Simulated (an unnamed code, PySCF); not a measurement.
# C2HF2O at 2 levels of theory: results, times and hardware

C2HF2O has 6 atoms, and is taken here as neutral and with spin multiplicity 2. A run at the PBE0/def2-TZVPD level (203 basis functions) took 5.4 s in the unnamed code, on 2 threads of an Arm Neoverse V1.

Neighbour distances: C–F 1.40 to 1.47 Å, C–O 1.23 Å, C–C 1.37 Å, C–H 1.09 Å. Single point, run with the unnamed code. Settings: def2-TZVPD (203 functions); unrestricted. PBE0 took 5.4 s on 2 threads of an Arm Neoverse V1. Result: energy −351.44647 hartree.

Another geometry was used too. Neighbour distances: C–F 1.40 to 1.46 Å, C–O 1.23 Å, C–C 1.34 Å, C–H 1.08 Å. Single point, run with PySCF 2.14.0. Settings: cc-pVDZ (75 functions); unrestricted; MP2 (5 frozen orbitals). Result: energy −350.78669 hartree, correlation energy −0.77608 hartree.

The PBE0/def2-TZVPD run was launched with `dft run input.yaml --threads 2 --pin off --max-ram 4350MiB --events-out events.jsonl --progress --plain --runs-dir runs`.

Each time is the wall time of a single run on a host shared with other jobs, which makes it rough. The unnamed code was a development build of December 2026, and later builds may differ in speed. Unless noted, its times include a search for a lower state from other starts. Results belong to these settings; their convergence is not shown here.
